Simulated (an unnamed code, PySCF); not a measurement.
# C4H12SSi: results and run times by method

C4H12SSi (SMILES CC(C[SiH3])CS) has 18 atoms, and is taken here as neutral and with spin multiplicity 1. An NMR calculation at the PBE0/pcSseg-1 level (176 basis functions) finished in PySCF.

Neighbour distances include: C–S 1.83 Å, Si–C 1.90 Å, C–C 1.52 to 1.53 Å, S–H 1.33 Å. Single points, computed with the unnamed code. Each one ran with 4 threads of an Arm Neoverse V1.

| Method | Basis | Energy (hartree) | Wall time | Notes |
| --- | --- | --- | --- | --- |
| r²SCAN-D4 | def2-SVP (152 functions) | −846.84017 | 2.4 s | no search from other starts |
| HF | STO-3G (50 functions) | −835.41034 | 0.22 s |  |

No ratio is drawn from the two times, since the runs differ in settings.

Another geometry was used too. Neighbour distances include: C–S 1.83 Å, Si–C 1.91 Å, C–C 1.52 to 1.53 Å, S–H 1.33 Å. NMR calculation with field gradients, computed with PySCF 2.14.0 (with in-house routines). Settings: pcSseg-1 (176 functions); density fitting; PBE0. Result: mean C shielding 155.6 ppm, mean H shielding 29.73 ppm, HOMO–LUMO gap 7.24 eV.

The r²SCAN-D4/def2-SVP run was launched with `dft run input.yaml --threads 4 --pin off --max-ram 7830MiB --events-out events.jsonl --progress --plain --runs-dir runs`.

Times are wall-clock times, each measured once on a host shared with other jobs, which makes it rough. The times of the unnamed code are those of a development build of December 2026. Unless noted, its times include a search for a lower state from other starts. Results belong to these settings; their convergence is not shown here.
